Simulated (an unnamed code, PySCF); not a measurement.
# How long does CCSD(T) take for C4H6O?

C4H6O (SMILES C=CCC=O) has 11 atoms, and is taken here as neutral and with spin multiplicity 1. A run at the CCSD(T)/def2-TZVPP level (239 basis functions) took 27 s in the unnamed code, on 4 threads of an Intel Xeon 6975P-C (Granite Rapids).

Neighbour distances: C–O 1.20 Å, C–C 1.32 to 1.50 Å, C–H 1.08 to 1.11 Å. Single points, computed with the unnamed code. Each one ran with 4 threads of an Intel Xeon 6975P-C (Granite Rapids).

| Method | Basis | Energy (hartree) | Correlation energy (hartree) | HOMO–LUMO gap (eV) | Dipole (D) | Wall time | Notes |
| --- | --- | --- | --- | --- | --- | --- | --- |
| LDA | def2-TZVPP (239 functions) | −229.30794 | – | 3.87 | – | 0.55 s |  |
| BLYP-D4 | def2-TZVPP (239 functions) | −231.24569 | – | 4.04 | – | 0.85 s |  |
| B97M-V | def2-TZVPP (239 functions) | −231.29423 | – | 4.82 | – | 2.9 s |  |
| r²SCAN-D4 | def2-TZVPP (239 functions) | −231.17828 | – | 4.54 | 2.61 | 1.9 s | also forces |
| HSE06-D4 | def2-TZVPP (239 functions) | −231.03010 | – | 5.91 | – | 1.2 s |  |
| PBE0-D4 | def2-TZVPP (239 functions) | −231.04323 | – | 6.71 | – | 1.1 s |  |
| ωB97X-V | def2-TZVPP (239 functions) | −231.23997 | – | 11.56 | – | 2.9 s |  |
| PBE-QIDH | def2-TZVPP (239 functions) | −231.00018 | – | – | – | 2.5 s | 5 frozen orbitals |
| MP2 | def2-QZVPP (465 functions) | −230.83396 | −0.93714 | – | – | 11 s | 5 frozen orbitals |
| RPA@PBE | def2-TZVPP (239 functions) | −231.25502 | −1.41997 | – | – | 2.1 s | 5 frozen orbitals |
| CCSD(T) | def2-TZVPP (239 functions) | −230.83780 | −0.95139 | – | – | 27 s | 5 frozen orbitals |

With matching settings and hardware, PBE-QIDH/def2-TZVPP took about 0.86 times as long as B97M-V/def2-TZVPP, RPA@PBE/def2-TZVPP about 0.75 times and CCSD(T)/def2-TZVPP about 9.3 times. A ratio under one can come from fewer iterations or a quieter host. No ratio to B97M-V/def2-TZVPP is drawn for MP2/def2-QZVPP, since the runs differ in settings.

Another geometry was used too. Neighbour distances: C–O 1.20 Å, C–C 1.32 to 1.51 Å, C–H 1.08 to 1.11 Å. Single points with forces, run with PySCF 2.14.0. Each run used 1 thread of an Intel Xeon at 2.5 GHz (Skylake/Cascade Lake).

| Method | Basis | Energy (hartree) | Correlation energy (hartree) | HOMO–LUMO gap (eV) | Dipole (D) | Notes |
| --- | --- | --- | --- | --- | --- | --- |
| BP86 | 6-31G* (82 functions) | −231.20511 | – | 3.87 | 2.39 |  |
| TPSS | 6-311G** (126 functions) | −231.31736 | – | 4.09 | 2.46 |  |
| B3LYP | 6-31G** (100 functions) | −231.22287 | – | 6.04 | 2.53 |  |
| MP2 | 6-31G** (100 functions) | −230.50979 | −0.70928 | – | – | 5 frozen orbitals |

The CCSD(T)/def2-TZVPP run was launched with `dft run in.yaml --threads 4 --pin off --events-out ev --progress --plain --max-ram 10444MiB`.

Each time is the wall time of a single run on a shared host, where other jobs can slow it. The unnamed code was a development build of December 2026, and later builds may differ in speed. Unless noted, its times include a search for a lower state from other starts. The results hold for the settings shown, and need not be converged.
